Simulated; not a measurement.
C6H18NS3SiTa: results and run times by method

C6H18NS3SiTa has 30 atoms, and is taken here with a charge of −1 and with spin multiplicity 2. A run at the PBE0-D4/def2-SVP level (292 basis functions) finished in 22 s, on 4 threads of an Intel Xeon 6975P-C (Granite Rapids). Every run below took under a minute.

Neighbour distances include: Ta–S 2.38 to 2.39 Å, Ta–N 1.78 Å, C–S 1.83 to 1.84 Å, Si–N 1.76 Å. Single points, run with an electronic-structure code. Settings: def2-SVP (292 functions); unrestricted; no search from other starts; core potential. Hardware for each run: 4 threads of an Intel Xeon 6975P-C (Granite Rapids).

Method     Energy (hartree)  Wall time  Notes
PBE-D4     −1833.86321       9.6 s      started from an earlier run
r²SCAN-D4  −1834.63093       16 s       started from an earlier run
PBE0-D4    −1833.99418       22 s

No ratio to PBE-D4 is drawn for r²SCAN-D4 or PBE0-D4, because of different settings or a start from an earlier run. The highest filled level lies above zero in at least one run, where the extra charge is then held only by the finite basis.

The PBE0-D4 run was launched with:
    dft run in.yaml --threads 4 --pin off --events-out ev --progress --plain --max-ram 6963MiB

Each time is the wall time of a single run on a host shared with other jobs, which makes it rough. The program was a development build of December 2026, and later builds may differ in speed. The results hold for the settings shown, and need not be converged.
